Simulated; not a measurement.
# What PBE and PBE0 cost for CH6CuNS

CH6CuNS has 10 atoms, and is taken here with a charge of −1 and with spin multiplicity 2. A run at the PBE0-D4/def2-TZVPD level (222 basis functions) needed 8.5 s, on 4 threads of an Intel Xeon Platinum 8259CL (Cascade Lake), building on an earlier run.

Neighbour distances include: Cu–S 2.14 Å, Cu–N 1.96 Å, C–S 1.83 Å, N–H 1.02 Å. Single points, computed with an electronic-structure code. Settings: def2-TZVPD (222 functions); unrestricted; no search from other starts; started from an earlier run. Each run used 4 threads of an Intel Xeon Platinum 8259CL (Cascade Lake).

| Method | Energy (hartree) | Wall time |
| --- | --- | --- |
| PBE-D4 | −2134.77284 | 4.5 s |
| r²SCAN-D4 | −2135.20555 | 7.5 s |
| PBE0-D4 | −2134.80418 | 8.5 s |

No ratio to PBE-D4 is drawn for r²SCAN-D4 or PBE0-D4, because of a start from an earlier run. The highest filled level lies above zero in at least one run, where the extra charge is then held only by the finite basis.

The PBE0-D4 run was launched with `dft run in.yaml --threads 4 --pin off --events-out ev --progress --plain --max-ram 3916MiB`.

Each time is the wall time of a single run on a shared host, where other jobs can slow it. The program was a development build of December 2026, and later builds may differ in speed. The results hold for the settings shown, and need not be converged.
